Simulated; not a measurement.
# The cost of calculations on CH5BN2

CH5BN2 (SMILES NB1CN1) has 9 atoms, and is taken here as neutral and with spin multiplicity 1. A geometry optimisation at the B3LYP/cc-pVDZ level (81 basis functions) took 35 s, on 1 thread of an AMD EPYC 7R43 (Zen 3). Every run below took under five minutes.

Neighbour distances at the start include: C–N 1.36 Å, B–N 1.46 to 1.56 Å, B–C 1.53 Å, N–H 1.04 to 1.09 Å. Geometry optimisations, run with an electronic-structure code.

| Method | Basis | Energy (hartree) | Dipole (D) | Wall time | Hardware |
| --- | --- | --- | --- | --- | --- |
| B3LYP | cc-pVDZ (81 functions) | −175.49509 | 2.09 | 35 s | 1 thread, AMD EPYC 7R43 (Zen 3) |
| PBE0 | def2-SVP (81 functions) | −175.15076 | 1.77 | 71 s | 1 thread, Intel Xeon at 2.5 GHz (Skylake/Cascade Lake) |

No cost ratio is given, since the runs differ in hardware and settings.

The B3LYP/cc-pVDZ run was launched with `dft run input.yaml --threads 1 --pin off --max-ram 2048MiB --backend cpu --events-out ev --progress --plain --runs-dir out`.

Each time is the wall time of a single run on a shared host, where other jobs can slow it. The program was a development build of December 2026, and later builds may differ in speed. Unless noted, its times include a search for a lower state from other starts. The results hold for the settings shown, and need not be converged.
